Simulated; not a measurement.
# What PBE and CCSD(T) cost for C7H5N3

C7H5N3 has 15 atoms, and is taken here with a charge of +1 and with spin multiplicity 2. A run at the CCSD(T)/def2-TZVPP level (380 basis functions) finished in 4.5 min, on one NVIDIA H100 GPU and 2 threads of an AMD EPYC 7R13 (Zen 3). Every run below took under five minutes.

Neighbour distances: C–N 1.15 Å, C–C 1.32 to 1.57 Å, C–H 1.08 to 1.09 Å. Single points, computed with an electronic-structure code. Settings: unrestricted. Each run used one NVIDIA H100 GPU and 2 threads of an AMD EPYC 7R13 (Zen 3).

| Method | Basis | Energy (hartree) | Correlation energy (hartree) | Wall time | Notes |
| --- | --- | --- | --- | --- | --- |
| PBE-D4 | def2-TZVPP (380 functions) | −433.15501 | – | 16 s |  |
| r²SCAN-D4 | def2-TZVPP (380 functions) | −433.42362 | – | 12 s |  |
| B3LYP-D4 | def2-TZVPP (380 functions) | −433.69458 | – | 13 s |  |
| PBE0-D4 | def2-TZVPP (380 functions) | −433.15699 | – | 9.5 s |  |
| ωB97M-V | def2-TZVPP (380 functions) | −433.53079 | – | 11 s |  |
| B2PLYP | def2-TZVPP (380 functions) | −433.32352 | – | 5.5 s | 10 frozen orbitals |
| MP2 | def2-QZVPP (720 functions) | −432.77647 | −1.69247 | 22 s | 10 frozen orbitals |
| CCSD(T) | def2-TZVPP (380 functions) | −432.76851 | −1.70174 | 4.5 min | 10 frozen orbitals |

No ratio to PBE-D4/def2-TZVPP is drawn for the higher levels, because of different settings or searches for a lower state.

The CCSD(T)/def2-TZVPP run was launched with `dft run in.yaml --threads 2 --pin off --events-out ev --progress --plain --max-ram 32768MiB --backend cuda --devices 0, --max-vram 18GiB`.

Each time is the wall time of a single run on a host shared with other jobs, which makes it rough. Other jobs may have used the GPU too. The program was a development build of December 2026, and later builds may differ in speed. Unless noted, its times include a search for a lower state from other starts. Results belong to these settings; their convergence is not shown here.
